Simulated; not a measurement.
# How long does HSE06 take for Sr9Zr4Ti5O27?

The system is a periodic cell of composition Sr9Zr4Ti5O27. A run at the HSE06 level (135 atoms, 1×1×1 k mesh) finished in 92 s, on one NVIDIA GB300 GPU and 8 threads of an Arm Neoverse V2. Every run below took under five minutes.

Cell: 135 atoms, space group P1, edges of 11.973 Å, angles of 90°, 12.71 Å³ per atom. Single point with forces, populations and analysis of states, run with an electronic-structure code. Settings: plane waves to 420 eV with PAW; a 1×1×1 k mesh; no spin polarisation. HSE06 took 92 s on one NVIDIA GB300 GPU and 8 threads of an Arm Neoverse V2. Result: gap 3.89 eV, largest force 0.433 eV/Å.

Starting cell: 135 atoms, space group P1, edges of 11.989 Å, angles of 90°, 12.77 Å³ per atom. Relaxation of the atoms and part of the cell, computed with an electronic-structure code. Further output: populations. Settings: plane waves to 420 eV with PAW; a 1×1×1 shifted k mesh; no spin polarisation. PBEsol took 28 s on one NVIDIA GB300 GPU and 8 threads of an Arm Neoverse V2. Result: relaxed volume 12.71 Å³/atom, gap 2.92 eV.

The HSE06 run was launched with `dft run in.yaml --threads 8 --pin off --max-ram 118750MiB --runs-dir r --events-out ev --progress --plain --backend cuda --devices 0,`.

Each time is the wall time of a single run on a host shared with other jobs, which makes it rough. Other jobs may have used the GPU too. The program was a development build of December 2026, and later builds may differ in speed. Gaps are read on the k mesh, which can miss the band edges. The results hold for the settings shown, and need not be converged.
